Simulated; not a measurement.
How long does CCSD(T) take for AlNHO2F?

AlNHO2F has 6 atoms, and is taken here as neutral and with spin multiplicity 1. A run at the CCSD(T)/def2-SVP level (79 basis functions) took 11 s, on 1 thread of an Intel Xeon at 2.5 GHz (Skylake/Cascade Lake). Every run below took under a minute.

Neighbour distances include: Al–F 1.64 Å, Al–O 1.90 Å, Al–N 2.26 Å, N–O 1.25 Å. Single points, run with an electronic-structure code. Settings: def2-SVP (79 functions). Each run used 1 thread of an Intel Xeon at 2.5 GHz (Skylake/Cascade Lake).

Method     Energy (hartree)  Correlation energy (hartree)  Wall time  Notes
PBE        −547.36220        –                             2.7 s
PBEsol-D4  −545.90169        –                             2.5 s
B97M-V     −547.63444        –                             13 s
HF         −545.81323        –                             1.7 s
B3LYP-D4   −547.81836        –                             3.9 s
HSE06      −547.34891        –                             4.2 s
ωB97M-V    −547.70325        –                             15 s
B2PLYP     −547.43002        –                             6.6 s      9 frozen orbitals
MP2        −546.59075        −0.77752                      2.2 s      9 frozen orbitals
RPA@PBE    −546.91681        −1.16016                      6.6 s      9 frozen orbitals
CCSD(T)    −546.62649        −0.81325                      11 s       9 frozen orbitals

With matching settings and hardware, ωB97M-V took about 5.5 times as long as PBE, B2PLYP about 2.5 times and MP2 about 0.81 times. A ratio under one can come from fewer iterations or a quieter host. No ratio to PBE is drawn for RPA@PBE or CCSD(T), because of different settings or searches for a lower state. MP2 gives 96 % of the correlation energy of CCSD(T).

The CCSD(T) run was launched with:
    dft run molecule.yaml --threads 1 --pin off --max-ram 2610MiB --events-out events.jsonl --progress --plain --runs-dir runs

Times are wall-clock times, each measured once on a host shared with other jobs, which makes it rough. The times of the program are those of a development build of December 2026. Unless noted, its times include a search for a lower state from other starts. The results hold for the settings shown, and need not be converged.
